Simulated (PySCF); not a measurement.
# Timings for ThF2: TPSS and B3LYP

ThF2 has 3 atoms, and is taken here with a charge of +2 and with spin multiplicity 1. A run at the B3LYP level (115 basis functions) needed 3.7 s in PySCF, on 2 threads of an Arm Neoverse V2, building on an earlier run. Every run below took under ten seconds.

Neighbour distances: Th–F 1.95 Å. Single points with forces, run with PySCF 2.14.0. Settings: Th Stuttgart RSC 1997 with ECP60, F def2-SVP (115 functions); density fitting; started from an earlier run. Each one ran with 2 threads of an Arm Neoverse V2.
- TPSS: 6.2 s; energy −606.48384 hartree, HOMO–LUMO gap 6.25 eV
- B3LYP: 3.7 s; energy −606.67803 hartree, HOMO–LUMO gap 8.62 eV

No ratio is drawn from the two times, because of a start from an earlier run.

The B3LYP run was launched with `OMP_NUM_THREADS=2 python run.py`.

Times are wall-clock times, each measured once on a shared host, where other jobs can slow it. Results belong to these settings; their convergence is not shown here.
